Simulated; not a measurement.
# C8H5NO: results and run times by method

C8H5NO (SMILES C#Cc1ncccc1C=O) has 15 atoms, and is taken here as neutral and with spin multiplicity 1. A run at the r²SCAN-D4/def2-SVP level (165 basis functions) needed 4.5 s, on 2 threads of an Intel Xeon at 2.7 GHz.

Neighbour distances: C–O 1.20 Å, C–N 1.32 to 1.33 Å, C–C 1.20 to 1.47 Å, C–H 1.05 to 1.11 Å. Single points, run with an electronic-structure code. Hardware for each run: 2 threads of an Intel Xeon at 2.7 GHz.

| Method | Basis | Energy (hartree) | HOMO–LUMO gap (eV) | Wall time | Notes |
| --- | --- | --- | --- | --- | --- |
| r²SCAN-D4 | def2-SVP (165 functions) | −437.18037 | 3.09 | 4.5 s | no search from other starts |
| HF | STO-3G (55 functions) | −429.58670 | – | 0.63 s |  |

No ratio is drawn from the two times, since the runs differ in settings.

The r²SCAN-D4/def2-SVP run was launched with `dft run input.yaml --threads 2 --pin off --max-ram 5220MiB --events-out events.jsonl --progress --plain --runs-dir runs`.

Each time is the wall time of a single run on a host shared with other jobs, which makes it rough. The times of the program are those of a development build of December 2026. Unless noted, its times include a search for a lower state from other starts. The results hold for the settings shown, and need not be converged.
